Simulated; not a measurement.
C2H4AlClO: results and run times by method

C2H4AlClO (SMILES O[C]([AlH2])=CCl) has 9 atoms, and is taken here as neutral and with spin multiplicity 1. A run at the CCSD(T)/def2-TZVPP level (233 basis functions) needed 78 s, on 4 threads of an Arm Neoverse V2. Every run below took under five minutes.

Neighbour distances include: C–Cl 1.73 Å, Al–C 1.96 Å, C–O 1.35 Å, C–C 1.34 Å. Single points, run with an electronic-structure code. Hardware for each run: 4 threads of an Arm Neoverse V2.

Method     Basis                       Energy (hartree)  Correlation energy (hartree)  HOMO–LUMO gap (eV)  Dipole (D)  Wall time  Notes
PBE-D4     def2-TZVPP (233 functions)  −856.02101        –                             3.21                0.37        1.9 s      also forces
r²SCAN-D4  def2-TZVPP (233 functions)  −856.37944        –                             3.66                0.39        4.4 s      also forces
PBE0-D4    def2-TZVPP (233 functions)  −856.08330        –                             5.10                –           2.5 s
ωB97M-V    def2-TZVPP (233 functions)  −856.42231        –                             8.91                0.50        9.0 s      also forces
ωB97X-V    def2-TZVPP (233 functions)  −856.36108        –                             9.24                –           6.5 s
B2PLYP     def2-TZVPP (233 functions)  −856.15346        –                             –                   –           4.4 s      13 frozen orbitals
MP2        def2-QZVPP (431 functions)  −855.30676        −0.89134                      –                   –           15 s       13 frozen orbitals
CCSD(T)    def2-TZVPP (233 functions)  −855.29230        −0.90380                      –                   –           78 s       13 frozen orbitals

With matching settings and hardware, r²SCAN-D4/def2-TZVPP took about 2.3 times as long as PBE-D4/def2-TZVPP, and ωB97M-V/def2-TZVPP about 4.7 times. No ratio to PBE-D4/def2-TZVPP is drawn for the other higher levels, since the runs differ in settings.

The CCSD(T)/def2-TZVPP run was launched with:
    dft run in.yaml --threads 4 --pin off --events-out ev --progress --plain --max-ram 10444MiB

Each time is the wall time of a single run on a shared host, where other jobs can slow it. The times of the program are those of a development build of December 2026. Unless noted, its times include a search for a lower state from other starts. The results hold for the settings shown, and need not be converged.
